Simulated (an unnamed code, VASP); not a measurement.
What HSE06 cost for Ga10Sb10

The system is a slab of composition Ga10Sb10. A run at the HSE06 level (20 atoms, 4×3×1 k mesh) took 48 s in the unnamed code, on one NVIDIA GB300 GPU and 8 threads of an Arm Neoverse V2.

Cell: 20 atoms, edges of 4.323, 6.113 and 32.453 Å, angles of 90°. Single point with forces, populations and analysis of states, run with the unnamed code. Settings: plane waves to 420 eV with PAW; a 4×3×1 k mesh; no spin polarisation. HSE06 took 48 s on one NVIDIA GB300 GPU and 8 threads of an Arm Neoverse V2. Result: gap 1.07 eV, largest force 0.074 eV/Å.

The cell is the same as above. Single point with forces and stress, computed with VASP 6.6.1. Settings: plane waves to 400 eV with PAW (Ga_d, Sb); a 6×4×1 k mesh; no spin polarisation; PBEsol. Result: gap 0.39 eV, largest force 0.045 eV/Å.

The HSE06 run was launched with:
    dft run in.yaml --threads 8 --pin off --max-ram 118750MiB --runs-dir r --events-out ev --progress --plain --backend cuda --devices 0,

Times are wall-clock times, each measured once on a shared host, where other jobs can slow it. Other jobs may have used the GPU too. The unnamed code was a development build of December 2026, and later builds may differ in speed. Gaps lie between the cell's highest filled and lowest empty level on the k mesh. Results belong to these settings; their convergence is not shown here.
